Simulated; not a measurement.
# Timings for NaMg15O16: PBE, B3LYP and more

The system is a supercell of composition NaMg15O16. A run at the B3LYP level (32 atoms, 1×1×1 shifted k mesh) finished in 2.1 min, on 8 threads of an Intel Xeon 6975P-C (Granite Rapids), building on an earlier run. Every run below took under five minutes.

Cell: 32 atoms, edges of 7.369 Å, angles of 109.5°, 9.63 Å³ per atom. Single points with forces, computed with an electronic-structure code. Settings: a 1×1×1 shifted k mesh; spin-polarised; total moment held.

| Method | Basis | Gap (eV) | Largest force (eV/Å) | Net moment (μB) | Wall time | Hardware |
| --- | --- | --- | --- | --- | --- | --- |
| LDA | PAW (an earlier set), 420 eV | none | 0.073 | 1.00 | 4.5 s | 8 threads, Arm Neoverse V2 |
| PBE | PAW (an earlier set), 550 eV | none | 0.016 | 1.00 | 5.8 s | 8 threads, Arm Neoverse V2 |
| r²SCAN | PAW (an earlier set), 500 eV | none | 0.036 | 1.00 | 11 s | 8 threads, Arm Neoverse V2 |
| r²SCAN | PAW (an earlier set), 500 eV | none | 0.036 | 1.00 | 10 s | 1 × NVIDIA H100 + 2 threads, AMD EPYC 7R13 (Zen 3) |

No ratio to PBE is drawn for r²SCAN (CPU) or r²SCAN (GPU), since the runs differ in hardware or settings.

Cell: 32 atoms, edges of 7.369 Å, angles of 109.5°, 9.63 Å³ per atom. Its atoms' positions may differ from those above. Single points with forces, computed with an electronic-structure code. Settings: plane waves to 420 eV with PAW (an earlier set); a 1×1×1 shifted k mesh; spin-polarised; total moment held; started from an earlier run.

| Method | Gap (eV) | Largest force (eV/Å) | Net moment (μB) | Wall time | Hardware | Notes |
| --- | --- | --- | --- | --- | --- | --- |
| PBE | none | 1.581 | 1.00 | 1.3 s | 8 threads, Intel Xeon 6975P-C (Granite Rapids) | also populations, field gradients and analysis of states |
| B3LYP | 1.09 | 1.699 | 1.00 | 2.1 min | 8 threads, Intel Xeon 6975P-C (Granite Rapids) |  |
| B3LYP | 1.09 | 1.699 | 1.00 | 79 s | 1 × NVIDIA H100 + 2 threads, AMD EPYC 7R13 (Zen 3) |  |

No ratio to PBE is drawn for B3LYP (CPU) or B3LYP (GPU), since the runs differ in hardware or settings. B3LYP (CPU) gives a gap of 1.09 eV where PBE gives none. At one k point in this cell, the results of B3LYP (CPU) and B3LYP (GPU) may be off. The forces show that the atoms are well away from equilibrium.

The B3LYP (CPU) run was launched with `dft run input.yaml --threads 8 --pin off --max-ram 19783MiB --backend cpu --events-out ev --progress --plain --runs-dir out`.

Times are wall-clock times, each measured once on a shared host, where other jobs can slow it. Other jobs may have used the GPU too. The program was a development build of December 2026, and later builds may differ in speed. With spin, its times can include a search for a lower state. Gaps lie between the cell's highest filled and lowest empty level on the k mesh. The 1×1×1 mesh is coarse, and a denser one would cost more. The results hold for the settings shown, and need not be converged.
